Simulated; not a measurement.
# How long does HSE06 take for B31SiAs32?

The system is a supercell of composition B31SiAs32 with a charge of −1 per cell. A run at the HSE06 level (64 atoms, 1×1×1 shifted k mesh) took 17 s, on one NVIDIA GB200 GPU and 8 threads of an Arm Neoverse V2. Every run below took under a minute.

Cell: 64 atoms, edges of 9.536 Å, angles of 90°, 13.55 Å³ per atom. Single point with forces, populations and analysis of states, computed with an electronic-structure code. Settings: plane waves to 420 eV with PAW; a 1×1×1 shifted k mesh; no spin polarisation; symmetry off. HSE06 took 17 s on one NVIDIA GB200 GPU and 8 threads of an Arm Neoverse V2. Result: largest force 0.123 eV/Å.

At one k point in this cell, the results of HSE06 may be off.

Starting cell: 64 atoms, edges of 9.536 Å, angles of 90°, 13.55 Å³ per atom. Its atoms' positions may differ from those above. Relaxation of the atoms, run with an electronic-structure code. Further output: populations. Settings: plane waves to 420 eV with PAW; a 1×1×1 shifted k mesh; no spin polarisation; symmetry off. PBEsol took 4.4 s on one NVIDIA GB200 GPU and 8 threads of an Arm Neoverse V2. Result: gap 0.15 eV.

The HSE06 run was launched with `dft run in.yaml --threads 8 --pin off --max-ram 118750MiB --runs-dir r --events-out ev --progress --plain --backend cuda --devices 0, --max-vram 170GiB`.

Times are wall-clock times, each measured once on a shared host, where other jobs can slow it. Other jobs may have used the GPU too. The program was a development build of December 2026, and later builds may differ in speed. Gaps lie between the cell's highest filled and lowest empty level on the k mesh. The results hold for the settings shown, and need not be converged.
